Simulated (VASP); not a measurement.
# The cost of calculations on KBr

The system is a crystal of composition KBr. A run at the r²SCAN level (2 atoms, 6×6×6 k mesh) needed 62 s in VASP, with 1 MPI rank on an Intel Xeon 6975P-C (Granite Rapids).

Cell: 2 atoms, space group Pm-3m, edges of 4.038, 4.038 and 4.040 Å, angles of 90°, 32.94 Å³ per atom. Single points with forces and stress, computed with VASP 6.6.1. Settings: plane waves to 520 eV with PAW (Br, K_sv); a 6×6×6 k mesh; no spin polarisation. Hardware for each run: 1 MPI rank on an Intel Xeon 6975P-C (Granite Rapids).

| Method | Gap (eV) | Pressure (GPa) | Wall time |
| --- | --- | --- | --- |
| PBE | 3.87 | 0.0 | 12 s |
| r²SCAN | 4.61 | −0.8 | 62 s |

No cost ratio is given, because of possibly different loads on the hosts. The gap is 0.74 eV wider with r²SCAN than with PBE. The time of r²SCAN includes a first step with PBE, which took 19 s. A busy host probably lengthened the runs of PBE and r²SCAN.

Each step of the r²SCAN run was launched with `mpirun -np 1 vasp_std > vasp.out`.

Times are wall-clock times, each measured once on a host shared with other jobs, which makes it rough. Gaps are read on the k mesh, which can miss the band edges. The results hold for the settings shown, and need not be converged.
